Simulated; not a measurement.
# How long does CCSD(T) take for C3H4Se?

C3H4Se (SMILES C#CC[SeH]) has 8 atoms, and is taken here as neutral and with spin multiplicity 1. A run at the CCSD(T)/def2-TZVPP level (197 basis functions) took 1.9 min, on 2 threads of an Arm Neoverse V1.

Neighbour distances: C–Se 1.97 Å, C–C 1.20 to 1.44 Å, Se–H 1.47 Å, C–H 1.06 to 1.09 Å. Single points, computed with an electronic-structure code. Each one ran with 2 threads of an Arm Neoverse V1.

| Method | Basis | Energy (hartree) | Correlation energy (hartree) | HOMO–LUMO gap (eV) | Dipole (D) | Wall time | Notes |
| --- | --- | --- | --- | --- | --- | --- | --- |
| BLYP-D4 | def2-TZVPP (197 functions) | −2518.24353 | – | 4.21 | – | 2.6 s |  |
| revPBE-D4 | def2-TZVPP (197 functions) | −2518.03125 | – | 4.29 | – | 2.5 s |  |
| B97M-V | def2-TZVPP (197 functions) | −2517.80731 | – | 4.90 | – | 13 s |  |
| r²SCAN-D4 | def2-TZVPP (197 functions) | −2518.15803 | – | 4.75 | 1.34 | 6.5 s | also forces |
| HSE06-D4 | def2-TZVPP (197 functions) | −2517.81206 | – | 5.60 | – | 3.8 s |  |
| PBE0-D4 | def2-TZVPP (197 functions) | −2517.81626 | – | 6.38 | – | 3.7 s |  |
| r²SCAN0-D4 | def2-TZVPP (197 functions) | −2518.13664 | – | 6.69 | – | 6.0 s |  |
| PBE-QIDH | def2-TZVPP (197 functions) | −2517.47521 | – | – | – | 7.0 s | 12 frozen orbitals |
| MP2 | def2-QZVPP (380 functions) | −2516.87818 | −1.08062 | – | – | 25 s | 12 frozen orbitals |
| RPA@PBE | def2-TZVPP (197 functions) | −2516.88254 | −1.18156 | – | – | 5.5 s | 12 frozen orbitals |
| CCSD(T) | def2-TZVPP (197 functions) | −2516.55116 | −0.80596 | – | – | 1.9 min | 12 frozen orbitals |

With matching settings and hardware, PBE-QIDH/def2-TZVPP took about 2.7 times as long as BLYP-D4/def2-TZVPP, RPA@PBE/def2-TZVPP about 2.1 times and CCSD(T)/def2-TZVPP about 43 times. No ratio to BLYP-D4/def2-TZVPP is drawn for r²SCAN-D4/def2-TZVPP or MP2/def2-QZVPP, since the runs differ in settings.

The CCSD(T)/def2-TZVPP run was launched with `dft run in.yaml --threads 2 --pin off --events-out ev --progress --plain --max-ram 4352MiB`.

Each time is the wall time of a single run on a shared host, where other jobs can slow it. The times of the program are those of a development build of December 2026. Unless noted, its times include a search for a lower state from other starts. The results hold for the settings shown, and need not be converged.
